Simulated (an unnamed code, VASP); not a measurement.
# How long does HSE06 take for B9P9?

The system is a supercell of composition B9P9. A run at the HSE06 level (18 atoms, 9×9×1 k mesh) needed 2.0 min in the unnamed code, on 4 threads of an Arm Neoverse N1.

Cell: 18 atoms, edges of 3.216, 3.216 and 23.633 Å, angles of 90°, 90° and 120°, 11.76 Å³ per atom. Single points, computed with the unnamed code. Settings: plane waves to 420 eV with PAW (an earlier set); no spin polarisation. Hardware for each run: 4 threads of an Arm Neoverse N1.

| Method | k mesh | Gap (eV) | Wall time | Notes |
| --- | --- | --- | --- | --- |
| PBE-D3(BJ) | 12×12×2 | 1.25 | 24 s | also forces and fields on a grid |
| HSE06 | 9×9×1 | 2.10 | 2.0 min |  |

No cost ratio is given, since the runs differ in settings.

Another structure of this composition: 18 atoms, edges of 3.204, 3.204 and 23.542 Å, angles of 90°, 90° and 120°, 11.62 Å³ per atom. Single point with forces and stress, run with VASP 6.6.1. Settings: plane waves to 460 eV with PAW (B, P); a 12×12×2 k mesh; no spin polarisation. r²SCAN+rVV10 result: gap 1.41 eV, pressure −0.4 GPa.

The HSE06 run was launched with `dft run input.yaml --threads 4 --pin off --max-ram 12288MiB --backend cpu --events-out ev --progress --plain --runs-dir out`.

Times are wall-clock times, each measured once on a host shared with other jobs, which makes it rough. The times of the unnamed code are those of a development build of December 2026. Gaps lie between the cell's highest filled and lowest empty level on the k mesh. The results hold for the settings shown, and need not be converged.
